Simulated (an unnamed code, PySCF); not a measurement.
# The cost of calculations on C5H6S

C5H6S (SMILES C#CC1CCS1) has 12 atoms, and is taken here as neutral and with spin multiplicity 1. An NMR calculation at the PBE0/pcSseg-1 level (139 basis functions) finished in 13 s in PySCF, on 1 thread of an Intel Xeon Platinum 8488C (Sapphire Rapids).

Neighbour distances: C–S 1.83 to 1.86 Å, C–C 1.20 to 1.54 Å, C–H 1.05 to 1.09 Å. NMR calculations, run with PySCF 2.14.0 (with in-house routines). Settings: pcSseg-1 (139 functions); density fitting. Each one ran with 1 thread of an Intel Xeon Platinum 8488C (Sapphire Rapids).
- B97-D: 16 s; mean C shielding 129.3 ppm, mean H shielding 28.64 ppm, HOMO–LUMO gap 4.00 eV
- PBE0 (also field gradients): 13 s; mean C shielding 133.8 ppm, mean H shielding 28.57 ppm, HOMO–LUMO gap 6.16 eV

No cost ratio is given, since the runs differ in settings.

Neighbour distances: C–S 1.83 to 1.86 Å, C–C 1.20 to 1.54 Å, C–H 1.05 to 1.09 Å. Single point, run with the unnamed code. Settings: def2-SVP (118 functions); no search from other starts. r²SCAN-D4 result: energy −591.81680 hartree.

The r²SCAN-D4/def2-SVP run was launched with `dft run input.yaml --threads 4 --pin off --max-ram 8700MiB --events-out events.jsonl --progress --plain --runs-dir runs`.

Times are wall-clock times, each measured once on a host shared with other jobs, which makes it rough. Results belong to these settings; their convergence is not shown here.
